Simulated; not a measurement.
# What r²SCAN and CCSD(T) cost for KSiPHS

KSiPHS (SMILES [PH][Si]1=[S+][K-]1) has 5 atoms, and is taken here as neutral and with spin multiplicity 2. A run at the CCSD(T)/def2-SVP level (83 basis functions) finished in 28 s, on 1 thread of an Intel Xeon at 2.5 GHz (Skylake/Cascade Lake). Every run below took under a minute.

Neighbour distances include: K–S 2.96 Å, K–Si 3.33 Å, Si–S 2.05 Å, Si–P 2.11 Å. Single points, run with an electronic-structure code. Settings: unrestricted. Each run used 1 thread of an Intel Xeon at 2.5 GHz (Skylake/Cascade Lake).

| Method | Basis | Energy (hartree) | Correlation energy (hartree) | Wall time | Notes |
| --- | --- | --- | --- | --- | --- |
| MP2 | def2-TZVPP (173 functions) | −1627.59187 | −0.58284 | 49 s | 20 frozen orbitals |
| CCSD(T) | def2-SVP (83 functions) | −1626.99764 | −0.42488 | 28 s | 20 frozen orbitals |

No ratio is drawn from the two times, since the runs differ in settings.

Another geometry was used too. Neighbour distances include: K–S 2.88 Å, K–Si 3.22 Å, Si–S 2.05 Å, Si–P 2.13 Å. Single point, run with an electronic-structure code. Settings: def2-SVP (83 functions); unrestricted; no search from other starts. r²SCAN-D4 took 13 s on 1 thread of an Intel Xeon at 2.5 GHz (Skylake/Cascade Lake). Result: energy −1629.09761 hartree.

The CCSD(T)/def2-SVP run was launched with `dft run input.yaml --threads 1 --pin off --max-ram 2610MiB --events-out events.jsonl --progress --plain --runs-dir runs`.

Each time is the wall time of a single run on a host shared with other jobs, which makes it rough. The program was a development build of December 2026, and later builds may differ in speed. Unless noted, its times include a search for a lower state from other starts. The results hold for the settings shown, and need not be converged.
